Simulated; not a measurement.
# What PBE and RPA@PBE cost for AlB3

AlB3 has 4 atoms, and is taken here with a charge of +1 and with spin multiplicity 2. A run at the RPA@PBE/def2-TZVP level (130 basis functions) finished in 1.8 s, on 4 threads of an Arm Neoverse V1, building on an earlier run.

Neighbour distances: Al–B 2.14 Å, B–B 1.52 to 1.57 Å. Single points, computed with an electronic-structure code. Settings: unrestricted; no search from other starts. Each one ran with 4 threads of an Arm Neoverse V1.

| Method | Basis | Energy (hartree) | Correlation energy (hartree) | Wall time | Notes |
| --- | --- | --- | --- | --- | --- |
| BLYP-D4 | def2-TZVP (130 functions) | −316.48516 | – | 1.4 s | started from an earlier run |
| PBE-D4 | def2-TZVP (130 functions) | −316.24286 | – | 1.3 s | started from an earlier run |
| r²SCAN-D4 | def2-TZVP (130 functions) | −316.40729 | – | 3.5 s | started from an earlier run |
| HF | 6-31G (40 functions) | −315.41213 | – | 0.25 s |  |
| BHLYP-D4 | def2-TZVP (130 functions) | −316.44060 | – | 3.6 s | started from an earlier run |
| r²SCAN0-D4 | def2-TZVP (130 functions) | −316.38863 | – | 7.0 s | started from an earlier run |
| ωB97X-V | def2-TZVP (130 functions) | −316.40172 | – | 11 s | started from an earlier run |
| PBE-QIDH | def2-TZVP (130 functions) | −316.13613 | – | 2.9 s | 8 frozen orbitals; started from an earlier run |
| MP2 | def2-TZVP (130 functions) | −315.75030 | −0.25929 | 0.90 s | 8 frozen orbitals; started from an earlier run |
| RPA@PBE | def2-TZVP (130 functions) | −316.00171 | −0.56858 | 1.8 s | 8 frozen orbitals; started from an earlier run |

No ratio to PBE-D4/def2-TZVP is drawn for the higher levels, because of a start from an earlier run. ⟨S²⟩ of the unrestricted determinant reaches 1.74, against 0.75 for a pure spin state.

The RPA@PBE/def2-TZVP run was launched with `dft run in.yaml --threads 4 --pin off --events-out ev --progress --plain --max-ram 3916MiB`.

Each time is the wall time of a single run on a shared host, where other jobs can slow it. The times of the program are those of a development build of December 2026. The results hold for the settings shown, and need not be converged.
